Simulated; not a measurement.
Timings for SnSiS2: HF and r²SCAN

SnSiS2 (SMILES [Si]1=[S]2[S][Sn]=12) has 4 atoms, and is taken here as neutral and with spin multiplicity 3, which need not be its ground state. A run at the r²SCAN-D4/def2-SVP level (80 basis functions) needed 2.9 s, on 2 threads of an Arm Neoverse V1. Every run below took under ten seconds.

Neighbour distances: Sn–S 2.50 to 2.78 Å, Sn–Si 2.57 Å, S–S 2.06 Å, Si–S 2.41 Å. Single points, run with an electronic-structure code. Settings: unrestricted. Hardware for each run: 2 threads of an Arm Neoverse V1.

Method     Basis                    Energy (hartree)  Wall time  Notes
r²SCAN-D4  def2-SVP (80 functions)  −1299.83426       2.9 s      no search from other starts; core potential
HF         STO-3G (54 functions)    −7035.19332       2.7 s

No ratio is drawn from the two times, since the runs differ in settings.

The r²SCAN-D4/def2-SVP run was launched with:
    dft run input.yaml --threads 2 --pin off --max-ram 4350MiB --events-out events.jsonl --progress --plain --runs-dir runs

Times are wall-clock times, each measured once on a shared host, where other jobs can slow it. The times of the program are those of a development build of December 2026. Unless noted, its times include a search for a lower state from other starts. Results belong to these settings; their convergence is not shown here.
